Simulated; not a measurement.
# How long does PBE0 take for CH3AlBrCl?

CH3AlBrCl (SMILES [CH3][Al]([Cl])[Br]) has 7 atoms, and is taken here as neutral and with spin multiplicity 3, which need not be its ground state. A run at the PBE0/def2-TZVPD level (210 basis functions) needed 4.9 min, on 2 threads of an AMD EPYC (Zen 3). Every run below took under ten minutes.

Neighbour distances: Al–Br 2.25 Å, Al–Cl 2.10 Å, Al–C 1.93 Å, C–H 1.10 Å. Single point, computed with an electronic-structure code. Settings: def2-TZVPD (210 functions); unrestricted. PBE0 took 4.9 min on 2 threads of an AMD EPYC (Zen 3). Result: energy −3316.05961 hartree.

Another geometry was used too. Neighbour distances: Al–Br 2.27 Å, Al–Cl 2.03 Å, Al–C 1.98 Å, C–H 1.09 Å. Single point, computed with an electronic-structure code. Settings: def2-SVP (97 functions); unrestricted; no search from other starts. r²SCAN-D4 took 10 s on 2 threads of an AMD EPYC (Zen 3). Result: energy −3315.99144 hartree.

The PBE0/def2-TZVPD run was launched with `dft run input.yaml --threads 2 --pin off --max-ram 4350MiB --events-out events.jsonl --progress --plain --runs-dir runs`.

Each time is the wall time of a single run on a shared host, where other jobs can slow it. The times of the program are those of a development build of December 2026. Unless noted, its times include a search for a lower state from other starts. Results belong to these settings; their convergence is not shown here.
